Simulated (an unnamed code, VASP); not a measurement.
How long does HSE06 take for Si52As?

The system is a supercell of composition Si52As with a charge of +1 per cell. A run at the HSE06 level (53 atoms, 1×1×1 shifted k mesh) needed 19 min in VASP, with 1 MPI rank on an Intel Xeon.

Cell: 53 atoms, edges of 11.603 Å, angles of 60°, 20.84 Å³ per atom. Single points with forces, computed with the unnamed code. Settings: a 2×2×2 shifted k mesh; no spin polarisation. Each run used 8 threads of an Intel Xeon Platinum 8375C (Ice Lake).

Method  Basis                         Gap (eV)  Largest force (eV/Å)  Notes
PBE     PAW (an earlier set), 420 eV  0.18      0.014                 started from an earlier run; also populations and analysis of states
r²SCAN  PAW (an earlier set), 500 eV  0.20      0.289

The cell is the same as above. Single point with forces and stress, run with VASP 6.6.1. Settings: plane waves to 400 eV with PAW (As, Si); a 1×1×1 shifted k mesh; no spin polarisation; symmetry off. HSE06 (PRECFOCK = Fast) took 19 min with 1 MPI rank on an Intel Xeon. Result: largest force 0.497 eV/Å.

The time of HSE06 includes a first step with PBE, which took 4.5 min.

Each step of the HSE06 run was launched with:
    mpirun -np 1 vasp_std > vasp.out

Times are wall-clock times, each measured once on a host shared with other jobs, which makes it rough. Gaps lie between the cell's highest filled and lowest empty level on the k mesh. Results belong to these settings; their convergence is not shown here.
